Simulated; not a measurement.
Timings for C3H4F2: PBE, CCSD(T) and more

C3H4F2 has 9 atoms, and is taken here with a charge of −1 and with spin multiplicity 2. A run at the CCSD(T)/def2-SVP level (90 basis functions) needed 50 s, on 1 thread of an Arm Neoverse V2. Every run below took under a minute.

Neighbour distances: C–F 1.42 to 1.43 Å, C–C 1.45 to 1.50 Å, C–H 1.10 to 1.13 Å. Single points, computed with an electronic-structure code. Settings: def2-SVP (90 functions); unrestricted. Each one ran with 1 thread of an Arm Neoverse V2.

Method   Energy (hartree)  Correlation energy (hartree)  Wall time  Notes
PBE      −315.72325        –                             3.3 s
HF       −314.43584        –                             1.3 s
B3LYP    −316.06883        –                             4.2 s
ωB97M-V  −315.94914        –                             20 s
MP2      −315.20544        −0.76960                      1.6 s      5 frozen orbitals
CCSD(T)  −315.26596        −0.83012                      50 s       5 frozen orbitals

No ratio to PBE is drawn for the higher levels, because of different settings or searches for a lower state. MP2 gives 93 % of the correlation energy of CCSD(T).

The CCSD(T) run was launched with:
    dft run molecule.yaml --threads 1 --pin off --max-ram 3480MiB --events-out events.jsonl --progress --plain --runs-dir runs

Each time is the wall time of a single run on a host shared with other jobs, which makes it rough. The times of the program are those of a development build of December 2026. Unless noted, its times include a search for a lower state from other starts. Results belong to these settings; their convergence is not shown here.
